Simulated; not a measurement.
# C2H8AlFSi at 3 levels of theory: results, times and hardware

C2H8AlFSi (SMILES C[SiH2][Al]([CH3])[F]) has 13 atoms, and is taken here as neutral and with spin multiplicity 1. A run at the CCSD(T)/def2-SVP level (118 basis functions) took 19 s, on 2 threads of an Intel Xeon at 2.5 GHz (Skylake/Cascade Lake).

Neighbour distances include: Al–Si 2.45 Å, Al–F 1.68 Å, Si–C 1.90 Å, Al–C 1.95 Å. Single points, computed with an electronic-structure code. Each one ran with 2 threads of an Intel Xeon at 2.5 GHz (Skylake/Cascade Lake).

| Method | Basis | Energy (hartree) | Correlation energy (hartree) | Wall time | Notes |
| --- | --- | --- | --- | --- | --- |
| MP2 | def2-TZVPP (289 functions) | −711.68061 | −0.81155 | 17 s | 13 frozen orbitals |
| CCSD(T) | def2-SVP (118 functions) | −711.18280 | −0.71729 | 19 s | 13 frozen orbitals |

No cost ratio is given, since the runs differ in settings.

Another geometry was used too. Neighbour distances include: Al–Si 2.43 Å, Al–F 1.66 Å, Si–C 1.91 Å, Al–C 1.99 Å. Single point, computed with an electronic-structure code. Settings: def2-SVP (118 functions); no search from other starts. r²SCAN-D4 took 4.2 s on 2 threads of an Intel Xeon at 2.5 GHz (Skylake/Cascade Lake). Result: energy −712.42216 hartree.

The CCSD(T)/def2-SVP run was launched with `dft run input.yaml --threads 2 --pin off --max-ram 4350MiB --events-out events.jsonl --progress --plain --runs-dir runs`.

Times are wall-clock times, each measured once on a host shared with other jobs, which makes it rough. The program was a development build of December 2026, and later builds may differ in speed. Unless noted, its times include a search for a lower state from other starts. Results belong to these settings; their convergence is not shown here.
